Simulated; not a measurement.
How long does r²SCAN take for CsNi2?

The system is a crystal of composition CsNi2. A relaxation of cell and atoms at the r²SCAN level (6 atoms, 8×8×8 k mesh) took 8.9 min, on 1 thread of an Arm Neoverse V1. Every run below took under ten minutes.

Starting cell: 6 atoms, space group Fd-3m, edges of 5.751 Å, angles of 60°, 22.42 Å³ per atom. Relaxation of cell and atoms, computed with an electronic-structure code. Further output: populations. Settings: plane waves to 500 eV with PAW; an 8×8×8 k mesh; spin-polarised. r²SCAN took 8.9 min on 1 thread of an Arm Neoverse V1. Result: relaxed volume 19.51 Å³/atom, no gap, net moment 1.96 μB.

Starting cell: 6 atoms, space group Fd-3m, edges of 5.729 Å, angles of 60°, 22.16 Å³ per atom. Relaxation of cell and atoms, run with an electronic-structure code. Further output: populations. Settings: plane waves to 420 eV with PAW; an 8×8×8 k mesh; spin-polarised. PBEsol took 3.4 min on 1 thread of an Arm Neoverse V1. Result: relaxed volume 18.28 Å³/atom, no gap, net moment 1.92 μB.

The r²SCAN run was launched with:
    dft run input.yaml --threads 1 --pin off --max-ram 2560MiB --backend cpu --events-out ev --progress --plain --runs-dir out

Times are wall-clock times, each measured once on a shared host, where other jobs can slow it. The program was a development build of December 2026, and later builds may differ in speed. With spin, its times can include a search for a lower state. Some runs may not have reached the lowest state. The results hold for the settings shown, and need not be converged.
